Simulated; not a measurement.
# C5H7Cl2F at 3 levels of theory: results, times and hardware

C5H7Cl2F (SMILES CC(F)=CC(C)(Cl)Cl) has 15 atoms, and is taken here as neutral and with spin multiplicity 1. A run at the CCSD(T)/def2-SVP level (155 basis functions) took 56 s, on 4 threads of an Arm Neoverse V1. Every run below took under a minute.

Neighbour distances: C–Cl 1.84 Å, C–F 1.35 Å, C–C 1.35 to 1.52 Å, C–H 1.10 to 1.11 Å. Single points, run with an electronic-structure code. Hardware for each run: 4 threads of an Arm Neoverse V1.
- MP2 (def2-TZVPP, 368 functions; 16 frozen orbitals): 19 s; energy −1213.42896 hartree, correlation energy −1.46923 hartree
- CCSD(T) (def2-SVP, 155 functions; 16 frozen orbitals): 56 s; energy −1212.56196 hartree, correlation energy −1.25528 hartree

No cost ratio is given, since the runs differ in settings.

Another geometry was used too. Neighbour distances: C–Cl 1.81 Å, C–F 1.35 Å, C–C 1.33 to 1.51 Å, C–H 1.08 to 1.09 Å. Single point, run with an electronic-structure code. Settings: def2-SVP (155 functions); no search from other starts. r²SCAN-D4 took 3.3 s on 4 threads of an Arm Neoverse V1. Result: energy −1214.24080 hartree.

The CCSD(T)/def2-SVP run was launched with `dft run input.yaml --threads 4 --pin off --max-ram 7830MiB --events-out events.jsonl --progress --plain --runs-dir runs`.

Each time is the wall time of a single run on a shared host, where other jobs can slow it. The program was a development build of December 2026, and later builds may differ in speed. Unless noted, its times include a search for a lower state from other starts. Results belong to these settings; their convergence is not shown here.
